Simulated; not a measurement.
The cost of calculations on Al2H2O2

Al2H2O2 (SMILES [O-][Al+][O][AlH2]) has 6 atoms, and is taken here as neutral and with spin multiplicity 1. A run at the r²SCAN-D4/def2-SVP level (74 basis functions) finished in 3.3 s, on 1 thread of an Intel Xeon at 2.5 GHz (Skylake/Cascade Lake). Every run below took under ten seconds.

Neighbour distances: Al–O 1.57 to 1.69 Å, Al–H 1.53 Å. Single points, computed with an electronic-structure code. Each one ran with 1 thread of an Intel Xeon at 2.5 GHz (Skylake/Cascade Lake).

Method     Basis                    Energy (hartree)  Wall time  Notes
r²SCAN-D4  def2-SVP (74 functions)  −636.18359        3.3 s      no search from other starts
HF         STO-3G (30 functions)    −626.85831        0.43 s

No ratio is drawn from the two times, since the runs differ in settings.

The r²SCAN-D4/def2-SVP run was launched with:
    dft run input.yaml --threads 1 --pin off --max-ram 2610MiB --events-out events.jsonl --progress --plain --runs-dir runs

Times are wall-clock times, each measured once on a shared host, where other jobs can slow it. The times of the program are those of a development build of December 2026. Unless noted, its times include a search for a lower state from other starts. Results belong to these settings; their convergence is not shown here.
